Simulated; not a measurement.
# How long does CCSD(T) take for MgSiH4O?

MgSiH4O has 7 atoms, and is taken here as neutral and with spin multiplicity 1. A run at the CCSD(T)/def2-TZVPP level (161 basis functions) took 28 s, on 2 threads of an Arm Neoverse V1. Every run below took under a minute.

Neighbour distances: Mg–Si 2.56 Å, Mg–O 1.76 Å, Si–H 1.49 Å, O–H 0.95 Å. Single points, run with an electronic-structure code. Settings: def2-TZVPP (161 functions). Each run used 2 threads of an Arm Neoverse V1.
- PBE-D4: 1.3 s; energy −566.91839 hartree
- r²SCAN-D4: 2.9 s; energy −567.18490 hartree
- B3LYP-D4: 1.9 s; energy −567.33269 hartree
- PBE0-D4: 1.8 s; energy −566.96709 hartree, HOMO–LUMO gap 6.35 eV
- ωB97M-V: 7.0 s; energy −567.20945 hartree
- CCSD(T) (7 frozen orbitals): 28 s; energy −566.44082 hartree, correlation energy −0.62762 hartree

At the same numerical settings on the same kind of machine, r²SCAN-D4 took about 2.2 times as long as PBE-D4, ωB97M-V about 5.4 times and CCSD(T) about 22 times.

The CCSD(T) run was launched with `dft run in.yaml --threads 2 --pin off --events-out ev --progress --plain --max-ram 4352MiB`.

Times are wall-clock times, each measured once on a host shared with other jobs, which makes it rough. The program was a development build of December 2026, and later builds may differ in speed. Unless noted, its times include a search for a lower state from other starts. The results hold for the settings shown, and need not be converged.
